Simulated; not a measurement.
# Timings for Si3Cl: HF and r²SCAN

Si3Cl (SMILES [Si]=[Si]=[Si+]Cl) has 4 atoms, and is taken here with a charge of +1 and with spin multiplicity 1. A run at the r²SCAN-D4/def2-SVP level (72 basis functions) needed 1.1 s, on 1 thread of an Intel Xeon 6975P-C (Granite Rapids).

Neighbour distances: Si–Cl 2.05 Å, Si–Si 2.24 to 2.29 Å. Single points, computed with an electronic-structure code. Hardware for each run: 1 thread of an Intel Xeon 6975P-C (Granite Rapids).

| Method | Basis | Energy (hartree) | HOMO–LUMO gap (eV) | Wall time | Notes |
| --- | --- | --- | --- | --- | --- |
| r²SCAN-D4 | def2-SVP (72 functions) | −1327.74759 | 0.12 | 1.1 s | no search from other starts |
| HF | STO-3G (36 functions) | −1311.10267 | – | 0.40 s |  |

No ratio is drawn from the two times, since the runs differ in settings.

The r²SCAN-D4/def2-SVP run was launched with `dft run input.yaml --threads 1 --pin off --max-ram 2610MiB --events-out events.jsonl --progress --plain --runs-dir runs`.

Each time is the wall time of a single run on a host shared with other jobs, which makes it rough. The program was a development build of December 2026, and later builds may differ in speed. Unless noted, its times include a search for a lower state from other starts. Results belong to these settings; their convergence is not shown here.
